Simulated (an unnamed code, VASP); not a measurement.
HfSeS at 10 levels of theory: results, times and hardware

The system is a crystal of composition HfSeS. A run at the G₀W₀@PBE level (3 atoms, 6×6×4 k mesh) finished in 2.0 min in the unnamed code, on one NVIDIA H100 GPU and 2 threads of an AMD EPYC 7R13 (Zen 3).

Cell: 3 atoms, space group P3m1, edges of 3.702, 3.702 and 6.283 Å, angles of 90°, 90° and 120°, 24.86 Å³ per atom. Single points, run with the unnamed code. Settings: no spin polarisation.

Method       Basis        k mesh  Gap (eV)  Pressure (GPa)  Largest force (eV/Å)  Wall time  Hardware                                            Notes
PBE          PAW, 420 eV  8×8×4   0.78      1.8             0.312                 2.4 s      4 threads, Arm Neoverse V1                          also forces and stress
r²SCAN       PAW, 500 eV  8×8×5   1.13      0.7             0.095                 31 s       1 thread, Intel Xeon at 2.3 GHz                     also forces, stress, bands on a path and band characters
HSE06        PAW, 420 eV  6×6×4   1.52      1.0             0.095                 52 s       1 × NVIDIA H100 + 2 threads, AMD EPYC 7R13 (Zen 3)  also forces, stress and bands on a path
PBE0         PAW, 420 eV  6×6×4   2.18      1.0             0.101                 67 s       1 × NVIDIA H100 + 2 threads, AMD EPYC 7R13 (Zen 3)  also forces, stress, bands on a path and fields on a grid
G₀W₀@HSE06   PAW, 420 eV  6×6×4   1.91      –               –                     63 s       1 × NVIDIA H100 + 2 threads, AMD EPYC 7R13 (Zen 3)  222 empty bands; screening to 120 eV; contour deformation
G₀W₀@PBE     PAW, 420 eV  6×6×4   1.64      –               –                     2.0 min    1 × NVIDIA H100 + 2 threads, AMD EPYC 7R13 (Zen 3)  552 empty bands; screening to 220 eV; contour deformation
G₀W₀@PBEsol  PAW, 420 eV  6×6×4   1.63      –               –                     1.8 min    1 × NVIDIA H100 + 2 threads, AMD EPYC 7R13 (Zen 3)  552 empty bands; screening to 220 eV; contour deformation

No ratio to PBE is drawn for the higher levels, since the runs differ in hardware and settings. The 1.91 eV of G₀W₀@HSE06 is a quasiparticle gap; its starting point has 1.52 eV.

Cell: 3 atoms, space group P3m1, edges of 3.702, 3.702 and 6.283 Å, angles of 90°, 90° and 120°, 24.86 Å³ per atom. Single points with forces and stress, run with VASP 6.6.1. Settings: plane waves to 520 eV with PAW (Hf_pv, S, Se); no spin polarisation.

Method  k mesh  Gap (eV)  Pressure (GPa)  Largest force (eV/Å)  Hardware
PBE     4×4×2   0.75      1.9             0.199                 1 MPI rank, Intel Xeon 6975P-C (Granite Rapids)
r²SCAN  2×2×2   0.90      3.8             0.560                 1 MPI rank, AMD EPYC 9R14 (Zen 4)
B3LYP   4×4×2   1.94      3.4             0.172                 1 MPI rank, Intel Xeon 6975P-C (Granite Rapids)

The gap is 1.19 eV wider with B3LYP than with PBE.

Starting cell: 3 atoms, space group P3m1, edges of 3.661, 3.661 and 5.935 Å, angles of 90°, 90° and 120°, 22.97 Å³ per atom. Relaxations of cell and atoms, computed with the unnamed code. Settings: a 12×12×4 k mesh; no spin polarisation. Each one ran with 2 threads of an Arm Neoverse N1.

Method        Basis        Relaxed volume (Å³/atom)  Gap (eV)  Wall time
PBE-D4        PAW, 420 eV  23.46                     0.58      85 s
r²SCAN+rVV10  PAW, 500 eV  23.78                     1.01      3.7 min

No ratio is drawn from the two times, since the runs differ in settings.

The r²SCAN+rVV10 run was launched with:
    dft run input.yaml --threads 2 --pin off --max-ram 2211MiB --backend cpu --events-out ev --progress --plain --runs-dir out

Times are wall-clock times, each measured once on a shared host, where other jobs can slow it. Other jobs may have used the GPU too. The unnamed code was a development build of December 2026, and later builds may differ in speed. Gaps are read on the k mesh, which can miss the band edges. The 2×2×2 mesh is coarse. The results hold for the settings shown, and need not be converged.
